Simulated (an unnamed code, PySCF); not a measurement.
What CCSD(T) cost for C5H8O2Si

C5H8O2Si (SMILES [SiH3]OC1=CCC=CO1) has 16 atoms, and is taken here as neutral and with spin multiplicity 1. A run at the CCSD(T)/def2-SVP level (156 basis functions) took 56 s in the unnamed code, on 4 threads of an Arm Neoverse V1.

Neighbour distances include: Si–O 1.64 Å, C–O 1.33 to 1.37 Å, C–C 1.32 to 1.50 Å, Si–H 1.45 to 1.46 Å. NMR calculations with field gradients, computed with PySCF 2.14.0 (with in-house routines). Settings: pcSseg-1 (183 functions); density fitting. Hardware for each run: 1 thread of an Arm Neoverse N1.

Method  Mean C shielding (ppm)  Mean H shielding (ppm)  HOMO–LUMO gap (eV)  Notes
LDA     76.9                    26.56                   3.96                also a triplet excitation
B97-D   80.8                    27.35                   4.16                also a triplet excitation
PBE0    83.1                    27.20                   6.25                also fields on a grid

No ratio to LDA is drawn for PBE0, since the runs differ in settings.

Another geometry was used too. Neighbour distances include: Si–O 1.71 Å, C–O 1.34 to 1.38 Å, C–C 1.34 to 1.51 Å, Si–H 1.50 Å. Single points, run with the unnamed code. Hardware for each run: 4 threads of an Arm Neoverse V1.

Method   Basis                       Energy (hartree)  Correlation energy (hartree)  Wall time  Notes
MP2      def2-TZVPP (371 functions)  −634.17417        −1.38245                      14 s       12 frozen orbitals
CCSD(T)  def2-SVP (156 functions)    −633.51360        −1.22165                      56 s       12 frozen orbitals

No ratio is drawn from the two times, since the runs differ in settings.

Neighbour distances include: Si–O 1.64 Å, C–O 1.33 to 1.37 Å, C–C 1.32 to 1.50 Å, Si–H 1.45 to 1.46 Å. Single point, computed with the unnamed code. Settings: def2-SVP (156 functions); no search from other starts. r²SCAN-D4 took 2.8 s on 4 threads of an Arm Neoverse V1. Result: energy −634.70309 hartree.

The CCSD(T)/def2-SVP run was launched with:
    dft run input.yaml --threads 4 --pin off --max-ram 7830MiB --events-out events.jsonl --progress --plain --runs-dir runs

Times are wall-clock times, each measured once on a shared host, where other jobs can slow it. The times of the unnamed code are those of a development build of December 2026. Unless noted, its times include a search for a lower state from other starts. The results hold for the settings shown, and need not be converged.
